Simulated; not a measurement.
# C4H4FNOS at 3 levels of theory: results, times and hardware

C4H4FNOS (SMILES COc1cnc(F)s1) has 12 atoms, and is taken here as neutral and with spin multiplicity 1. A run at the CCSD(T)/def2-SVP level (136 basis functions) finished in 84 s, on 2 threads of an Intel Xeon at 2.5 GHz (Skylake/Cascade Lake). Every run below took under five minutes.

Neighbour distances include: C–S 1.76 Å, C–F 1.32 Å, C–O 1.34 to 1.42 Å, C–N 1.27 to 1.38 Å. Single points, computed with an electronic-structure code. Each one ran with 2 threads of an Intel Xeon at 2.5 GHz (Skylake/Cascade Lake).

| Method | Basis | Energy (hartree) | Correlation energy (hartree) | Wall time | Notes |
| --- | --- | --- | --- | --- | --- |
| MP2 | def2-TZVPP (315 functions) | −781.68405 | −1.48731 | 42 s | 12 frozen orbitals |
| CCSD(T) | def2-SVP (136 functions) | −780.86739 | −1.26536 | 84 s | 12 frozen orbitals |

No cost ratio is given, since the runs differ in settings.

Another geometry was used too. Neighbour distances include: C–S 1.74 to 1.76 Å, C–F 1.32 Å, C–O 1.34 to 1.41 Å, C–N 1.27 to 1.36 Å. Single point, run with an electronic-structure code. Settings: def2-SVP (136 functions); no search from other starts. r²SCAN-D4 took 6.0 s on 2 threads of an Intel Xeon at 2.5 GHz (Skylake/Cascade Lake). Result: energy −782.17016 hartree, HOMO–LUMO gap 4.56 eV.

The CCSD(T)/def2-SVP run was launched with `dft run input.yaml --threads 2 --pin off --max-ram 5220MiB --events-out events.jsonl --progress --plain --runs-dir runs`.

Times are wall-clock times, each measured once on a host shared with other jobs, which makes it rough. The program was a development build of December 2026, and later builds may differ in speed. Unless noted, its times include a search for a lower state from other starts. Results belong to these settings; their convergence is not shown here.
